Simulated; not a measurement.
# Timings for C6H8B2: r²SCAN, CCSD(T) and more

C6H8B2 (SMILES BC1=C(C=C)C=CB1) has 16 atoms, and is taken here as neutral and with spin multiplicity 1. A run at the CCSD(T)/def2-SVP level (152 basis functions) needed 1.7 min, on 2 threads of an Intel Xeon at 2.5 GHz (Skylake/Cascade Lake). Every run below took under five minutes.

Neighbour distances: C–C 1.36 to 1.51 Å, B–C 1.53 to 1.59 Å, C–H 1.10 Å, B–H 1.21 to 1.22 Å. Single points, computed with an electronic-structure code. Hardware for each run: 2 threads of an Intel Xeon at 2.5 GHz (Skylake/Cascade Lake).

| Method | Basis | Energy (hartree) | Correlation energy (hartree) | Wall time | Notes |
| --- | --- | --- | --- | --- | --- |
| MP2 | def2-TZVPP (360 functions) | −282.38138 | −1.13177 | 56 s | 8 frozen orbitals |
| CCSD(T) | def2-SVP (152 functions) | −281.99553 | −1.04911 | 1.7 min | 8 frozen orbitals |

No ratio is drawn from the two times, since the runs differ in settings.

Another geometry was used too. Neighbour distances: C–C 1.34 to 1.49 Å, B–C 1.53 to 1.58 Å, C–H 1.08 Å, B–H 1.17 Å. Single point, run with an electronic-structure code. Settings: def2-SVP (152 functions); no search from other starts. r²SCAN-D4 took 7.2 s on 2 threads of an Intel Xeon at 2.5 GHz (Skylake/Cascade Lake). Result: energy −282.66780 hartree, HOMO–LUMO gap 1.92 eV.

The CCSD(T)/def2-SVP run was launched with `dft run input.yaml --threads 2 --pin off --max-ram 5220MiB --events-out events.jsonl --progress --plain --runs-dir runs`.

Times are wall-clock times, each measured once on a host shared with other jobs, which makes it rough. The times of the program are those of a development build of December 2026. Unless noted, its times include a search for a lower state from other starts. Results belong to these settings; their convergence is not shown here.
